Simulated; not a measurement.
# Timings for SiOCl2: PBE, CCSD(T) and more

SiOCl2 has 4 atoms, and is taken here as neutral and with spin multiplicity 1. A run at the CCSD(T)/def2-SVP level (68 basis functions) finished in 1.4 s, on 1 thread of an Arm Neoverse V2. Every run below took under ten seconds.

Neighbour distances: Si–Cl 2.04 Å, Si–O 1.53 Å. Single points, computed with an electronic-structure code. Settings: def2-SVP (68 functions). Each one ran with 1 thread of an Arm Neoverse V2.

| Method | Energy (hartree) | Correlation energy (hartree) | Wall time | Notes |
| --- | --- | --- | --- | --- |
| BLYP | −1284.75344 | – | 0.99 s |  |
| PBE | −1284.17248 | – | 0.99 s |  |
| r²SCAN | −1284.65409 | – | 2.8 s |  |
| HF | −1282.43431 | – | 0.36 s |  |
| B3LYP | −1284.80858 | – | 1.3 s |  |
| PBE0-D4 | −1284.26884 | – | 1.3 s |  |
| ωB97M-V | −1284.69612 | – | 6.6 s |  |
| B2PLYP | −1284.28982 | – | 2.1 s | 16 frozen orbitals |
| MP2 | −1282.97597 | −0.54166 | 0.46 s | 16 frozen orbitals |
| RPA@PBE | −1283.22836 | −0.83836 | 1.6 s | 16 frozen orbitals |
| CCSD(T) | −1283.01410 | −0.57979 | 1.4 s | 16 frozen orbitals |

With matching settings and hardware, ωB97M-V took about 2.4 times as long as r²SCAN, B2PLYP about 0.76 times and RPA@PBE about 0.57 times. A ratio under one can come from fewer iterations or a quieter host. No ratio to r²SCAN is drawn for MP2 or CCSD(T), because of different settings or a very short run. MP2 gives 93 % of the correlation energy of CCSD(T).

The CCSD(T) run was launched with `dft run run.yaml --threads 1 --pin off --max-ram 3480MiB --events-out events.jsonl --progress --plain --runs-dir runs`.

Each time is the wall time of a single run on a host shared with other jobs, which makes it rough. The times of the program are those of a development build of December 2026. Unless noted, its times include a search for a lower state from other starts. The results hold for the settings shown, and need not be converged.
